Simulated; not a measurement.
# TiI3F at 2 levels of theory: results, times and hardware

TiI3F (SMILES [F][Ti]([I])([I])[I]) has 5 atoms, and is taken here as neutral and with spin multiplicity 3, which need not be its ground state. A run at the PBE0/def2-SVPD level (162 basis functions) finished in 5.0 min, on 2 threads of an Arm Neoverse V1.

Neighbour distances: Ti–I 2.53 Å, Ti–F 1.71 Å. Single point, run with an electronic-structure code. Settings: def2-SVPD (162 functions); unrestricted; core potential. PBE0 took 5.0 min on 2 threads of an Arm Neoverse V1. Result: energy −1842.15098 hartree.

Another geometry was used too. Neighbour distances: Ti–I 2.71 Å, Ti–F 1.72 Å. Single point, run with an electronic-structure code. Settings: def2-SVP (123 functions); unrestricted; no search from other starts; core potential. r²SCAN-D4 took 47 s on 2 threads of an Arm Neoverse V1. Result: energy −1842.69811 hartree.

The PBE0/def2-SVPD run was launched with `dft run input.yaml --threads 2 --pin off --max-ram 5220MiB --events-out events.jsonl --progress --plain --runs-dir runs`.

Times are wall-clock times, each measured once on a shared host, where other jobs can slow it. The times of the program are those of a development build of December 2026. Unless noted, its times include a search for a lower state from other starts. Results belong to these settings; their convergence is not shown here.
